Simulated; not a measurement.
# The cost of calculations on CHSi2Sn

CHSi2Sn (SMILES [CH]1=[Si]=[Si]=[Sn]1) has 5 atoms, and is taken here as neutral and with spin multiplicity 2. A run at the r²SCAN-D4/def2-SVP level (81 basis functions) finished in 4.2 s, on 1 thread of an Intel Xeon 6975P-C (Granite Rapids). Every run below took under ten seconds.

Neighbour distances include: Sn–Si 2.54 Å, Sn–C 2.15 Å, Si–Si 2.32 Å, Si–C 1.83 Å. Single points, run with an electronic-structure code. Settings: unrestricted. Hardware for each run: 1 thread of an Intel Xeon 6975P-C (Granite Rapids).

| Method | Basis | Energy (hartree) | Wall time | Notes |
| --- | --- | --- | --- | --- |
| r²SCAN-D4 | def2-SVP (81 functions) | −831.68997 | 4.2 s | no search from other starts; core potential |
| HF | STO-3G (51 functions) | −6572.31655 | 9.0 s |  |

No ratio is drawn from the two times, since the runs differ in settings. ⟨S²⟩ of the unrestricted determinant reaches 1.34, against 0.75 for a pure spin state.

The r²SCAN-D4/def2-SVP run was launched with `dft run input.yaml --threads 1 --pin off --max-ram 2610MiB --events-out events.jsonl --progress --plain --runs-dir runs`.

Times are wall-clock times, each measured once on a shared host, where other jobs can slow it. The program was a development build of December 2026, and later builds may differ in speed. Unless noted, its times include a search for a lower state from other starts. The results hold for the settings shown, and need not be converged.
